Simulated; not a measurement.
CH8N2Si2 at 8 levels of theory: results, times and hardware

CH8N2Si2 has 13 atoms, and is taken here as neutral and with spin multiplicity 1. A run at the CCSD(T)/def2-TZVPP level (289 basis functions) needed 3.6 min, on 4 threads of an Arm Neoverse V2.

Neighbour distances include: Si–Si 2.35 Å, Si–N 1.73 Å, Si–C 2.29 Å, C–N 1.47 Å. Single points, run with an electronic-structure code. Hardware for each run: 4 threads of an Arm Neoverse V2.

Method     Basis                       Energy (hartree)  Correlation energy (hartree)  HOMO–LUMO gap (eV)  Dipole (D)  Wall time  Notes
PBE-D4     def2-TZVPP (289 functions)  −731.00663        –                             3.84                1.87        2.8 s      also forces
r²SCAN-D4  def2-TZVPP (289 functions)  −731.35051        –                             4.35                1.86        5.5 s      also forces
PBE0-D4    def2-TZVPP (289 functions)  −731.07842        –                             5.97                –           3.5 s
ωB97M-V    def2-TZVPP (289 functions)  −731.37659        –                             9.91                1.89        13 s       also forces
ωB97X-V    def2-TZVPP (289 functions)  −731.35467        –                             10.34               –           9.0 s
B2PLYP     def2-TZVPP (289 functions)  −731.11947        –                             –                   –           6.5 s      13 frozen orbitals
MP2        def2-QZVPP (551 functions)  −730.28865        −0.88770                      –                   –           28 s       13 frozen orbitals
CCSD(T)    def2-TZVPP (289 functions)  −730.29338        −0.91808                      –                   –           3.6 min    13 frozen orbitals

With matching settings and hardware, r²SCAN-D4/def2-TZVPP took about 2.0 times as long as PBE-D4/def2-TZVPP, and ωB97M-V/def2-TZVPP about 4.6 times. No ratio to PBE-D4/def2-TZVPP is drawn for the other higher levels, since the runs differ in settings.

Neighbour distances at the start include: Si–Si 2.36 Å, Si–N 1.76 Å, Si–C 2.32 Å, C–N 1.47 Å. Geometry optimisations, computed with an electronic-structure code.

Method     Basis                      Energy (hartree)  Dipole (D)  Wall time  Hardware
r²SCAN-D4  def2-SVP (118 functions)   −730.96696        1.05        3.8 min    1 thread, Intel Xeon Platinum 8259CL (Cascade Lake)
PBE0-D4    def2-TZVP (215 functions)  −731.07521        1.90        31 s       4 threads, Arm Neoverse V2

No ratio is drawn from the two times, since the runs differ in hardware and settings.

The CCSD(T)/def2-TZVPP run was launched with:
    dft run in.yaml --threads 4 --pin off --events-out ev --progress --plain --max-ram 10444MiB

Times are wall-clock times, each measured once on a host shared with other jobs, which makes it rough. The program was a development build of December 2026, and later builds may differ in speed. Unless noted, its times include a search for a lower state from other starts. The results hold for the settings shown, and need not be converged.
